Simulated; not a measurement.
# Ga5As4: results and run times by method

Ga5As4 has 9 atoms, and is taken here as neutral and with spin multiplicity 2. A run at the r²SCAN-D4/def2-SVP level (288 basis functions) took 65 s, on 6 threads of an Intel Xeon at 2.5 GHz, building on an earlier run.

Neighbour distances: Ga–As 2.28 to 2.55 Å, Ga–Ga 2.70 to 2.99 Å. Single points, computed with an electronic-structure code. Settings: def2-SVP (288 functions); unrestricted; no search from other starts; started from an earlier run. Each run used 6 threads of an Intel Xeon at 2.5 GHz.
- PBE-D4 (also forces): 29 s; energy −18562.93878 hartree, dipole 2.37 D
- r²SCAN-D4: 65 s; energy −18565.65079 hartree

No ratio is drawn from the two times, since the runs differ in settings.

The r²SCAN-D4 run was launched with `dft run in.yaml --threads 6 --pin off --events-out ev --progress --plain --max-ram 7833MiB`.

Each time is the wall time of a single run on a shared host, where other jobs can slow it. The times of the program are those of a development build of December 2026. The results hold for the settings shown, and need not be converged.
